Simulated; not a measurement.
# Timings for AlBH2SF2: LDA, CCSD(T) and more

AlBH2SF2 has 7 atoms, and is taken here as neutral and with spin multiplicity 1. A run at the CCSD(T)/def2-TZVPP level (205 basis functions) finished in 70 s, on 2 threads of an Intel Xeon Platinum 8375C (Ice Lake). Every run below took under five minutes.

Neighbour distances include: Al–S 2.19 Å, Al–F 1.64 Å, B–S 1.76 Å, Al–B 2.32 Å. Single points, run with an electronic-structure code. Each one ran with 2 threads of an Intel Xeon Platinum 8375C (Ice Lake).

| Method | Basis | Energy (hartree) | Correlation energy (hartree) | HOMO–LUMO gap (eV) | Dipole (D) | Wall time | Notes |
| --- | --- | --- | --- | --- | --- | --- | --- |
| LDA | def2-TZVPP (205 functions) | −862.71091 | – | 4.44 | – | 1.6 s |  |
| revPBE-D4 | def2-TZVPP (205 functions) | −866.49853 | – | 4.65 | – | 2.6 s |  |
| B97M-V | def2-TZVPP (205 functions) | −866.47432 | – | 5.23 | – | 9.0 s |  |
| r²SCAN-D4 | def2-TZVPP (205 functions) | −866.54596 | – | 5.14 | 1.85 | 6.0 s | also forces |
| HSE06-D4 | def2-TZVPP (205 functions) | −866.19186 | – | 6.01 | – | 4.1 s |  |
| PBE0-D4 | def2-TZVPP (205 functions) | −866.21546 | – | 6.79 | – | 3.6 s |  |
| r²SCANh-D4 | def2-TZVPP (205 functions) | −866.53064 | – | 5.94 | – | 5.5 s |  |
| PBE-QIDH | def2-TZVPP (205 functions) | −866.01555 | – | – | – | 7.5 s | 13 frozen orbitals |
| MP2 | def2-QZVPP (371 functions) | −865.47172 | −0.93099 | – | – | 22 s | 13 frozen orbitals |
| RPA@PBE | def2-TZVPP (205 functions) | −865.79571 | −1.34707 | – | – | 6.0 s | 13 frozen orbitals |
| CCSD(T) | def2-TZVPP (205 functions) | −865.42172 | −0.91087 | – | – | 70 s | 13 frozen orbitals |

On like hardware and at like settings, PBE-QIDH/def2-TZVPP took about 4.7 times as long as LDA/def2-TZVPP, RPA@PBE/def2-TZVPP about 3.8 times and CCSD(T)/def2-TZVPP about 44 times. No ratio to LDA/def2-TZVPP is drawn for r²SCAN-D4/def2-TZVPP or MP2/def2-QZVPP, since the runs differ in settings.

The CCSD(T)/def2-TZVPP run was launched with `dft run in.yaml --threads 2 --pin off --events-out ev --progress --plain --max-ram 4352MiB`.

Each time is the wall time of a single run on a shared host, where other jobs can slow it. The times of the program are those of a development build of December 2026. Unless noted, its times include a search for a lower state from other starts. Results belong to these settings; their convergence is not shown here.
